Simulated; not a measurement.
# How long does CCSD(T) take for C5H5ClOS?

C5H5ClOS (SMILES COc1cc(Cl)cs1) has 13 atoms, and is taken here as neutral and with spin multiplicity 1. A run at the CCSD(T)/def2-SVP level (145 basis functions) finished in 87 s, on 2 threads of an Intel Xeon at 2.5 GHz (Skylake/Cascade Lake). Every run below took under five minutes.

Neighbour distances include: C–Cl 1.74 Å, C–S 1.74 to 1.75 Å, C–O 1.34 to 1.42 Å, C–C 1.37 to 1.43 Å. Single points, run with an electronic-structure code. Each one ran with 2 threads of an Intel Xeon at 2.5 GHz (Skylake/Cascade Lake).
- MP2 (def2-TZVPP, 340 functions; 16 frozen orbitals): 43 s; energy −1125.62551 hartree, correlation energy −1.39881 hartree
- CCSD(T) (def2-SVP, 145 functions; 16 frozen orbitals): 87 s; energy −1124.82781 hartree, correlation energy −1.20637 hartree

No ratio is drawn from the two times, since the runs differ in settings.

Another geometry was used too. Neighbour distances include: C–Cl 1.72 Å, C–S 1.72 to 1.74 Å, C–O 1.34 to 1.41 Å, C–C 1.36 to 1.42 Å. Single point, computed with an electronic-structure code. Settings: def2-SVP (145 functions); no search from other starts. r²SCAN-D4 took 5.7 s on 2 threads of an Intel Xeon at 2.5 GHz (Skylake/Cascade Lake). Result: energy −1126.45346 hartree, HOMO–LUMO gap 4.50 eV.

The CCSD(T)/def2-SVP run was launched with `dft run input.yaml --threads 2 --pin off --max-ram 5220MiB --events-out events.jsonl --progress --plain --runs-dir runs`.

Each time is the wall time of a single run on a host shared with other jobs, which makes it rough. The program was a development build of December 2026, and later builds may differ in speed. Unless noted, its times include a search for a lower state from other starts. The results hold for the settings shown, and need not be converged.
